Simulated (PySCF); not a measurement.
# B2NH4Cl: results and run times by method

B2NH4Cl (SMILES BNBCl) has 8 atoms, and is taken here as neutral and with spin multiplicity 1. An NMR calculation at the B3LYP/pcSseg-2 level (207 basis functions) finished in 11 s in PySCF, on 1 thread of an Arm Neoverse V1. Every run below took under a minute.

Neighbour distances: B–Cl 1.76 Å, B–N 1.42 Å, N–H 1.02 Å, B–H 1.20 to 1.21 Å. NMR calculations, run with PySCF 2.14.0 (with in-house routines). Settings: pcSseg-2 (207 functions); density fitting. Hardware for each run: 1 thread of an Arm Neoverse V1.

| Method | Mean H shielding (ppm) | HOMO–LUMO gap (eV) | Wall time |
| --- | --- | --- | --- |
| KT2 | 25.28 | 5.33 | 19 s |
| PBE | 25.08 | 5.18 | 18 s |
| B3LYP | 25.53 | 7.11 | 11 s |
| CAM-B3LYP | 25.44 | 10.07 | 16 s |
| PBE0 | 25.28 | 7.57 | 12 s |

On like hardware and at like settings, PBE0 took about 0.65 times as long as PBE. A ratio under one can come from fewer iterations or a quieter host.

Each time is the wall time of a single run on a host shared with other jobs, which makes it rough. The results hold for the settings shown, and need not be converged.
